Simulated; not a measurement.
# What PBE and CCSD(T) cost for CH7FOSi2

CH7FOSi2 (SMILES O[SiH2]C[SiH2]F) has 12 atoms, and is taken here as neutral and with spin multiplicity 1. A run at the CCSD(T)/def2-TZVPP level (275 basis functions) finished in 3.4 min, on 4 threads of an Arm Neoverse V1. Every run below took under five minutes.

Neighbour distances include: Si–F 1.60 Å, Si–O 1.65 Å, Si–C 1.85 to 1.87 Å, Si–H 1.48 to 1.49 Å. Single points, run with an electronic-structure code. Hardware for each run: 4 threads of an Arm Neoverse V1.

| Method | Basis | Energy (hartree) | Correlation energy (hartree) | HOMO–LUMO gap (eV) | Dipole (D) | Wall time | Notes |
| --- | --- | --- | --- | --- | --- | --- | --- |
| PBE-D4 | def2-TZVPP (275 functions) | −796.07096 | – | 6.17 | 2.18 | 2.8 s | also forces |
| r²SCAN-D4 | def2-TZVPP (275 functions) | −796.45378 | – | 6.95 | 2.22 | 5.5 s | also forces |
| PBE0-D4 | def2-TZVPP (275 functions) | −796.14069 | – | 8.47 | – | 3.5 s |  |
| ωB97M-V | def2-TZVPP (275 functions) | −796.48942 | – | 12.36 | 2.20 | 13 s | also forces |
| ωB97X-V | def2-TZVPP (275 functions) | −796.44731 | – | 12.86 | – | 9.0 s |  |
| B2PLYP | def2-TZVPP (275 functions) | −796.22780 | – | – | – | 6.5 s | 13 frozen orbitals |
| MP2 | def2-QZVPP (521 functions) | −795.37953 | −0.98831 | – | – | 25 s | 13 frozen orbitals |
| CCSD(T) | def2-TZVPP (275 functions) | −795.35215 | −0.99014 | – | – | 3.4 min | 13 frozen orbitals |

With matching settings and hardware, r²SCAN-D4/def2-TZVPP took about 2.0 times as long as PBE-D4/def2-TZVPP, and ωB97M-V/def2-TZVPP about 4.7 times. No ratio to PBE-D4/def2-TZVPP is drawn for the other higher levels, since the runs differ in settings.

The CCSD(T)/def2-TZVPP run was launched with `dft run in.yaml --threads 4 --pin off --events-out ev --progress --plain --max-ram 10444MiB`.

Each time is the wall time of a single run on a host shared with other jobs, which makes it rough. The times of the program are those of a development build of December 2026. Unless noted, its times include a search for a lower state from other starts. Results belong to these settings; their convergence is not shown here.
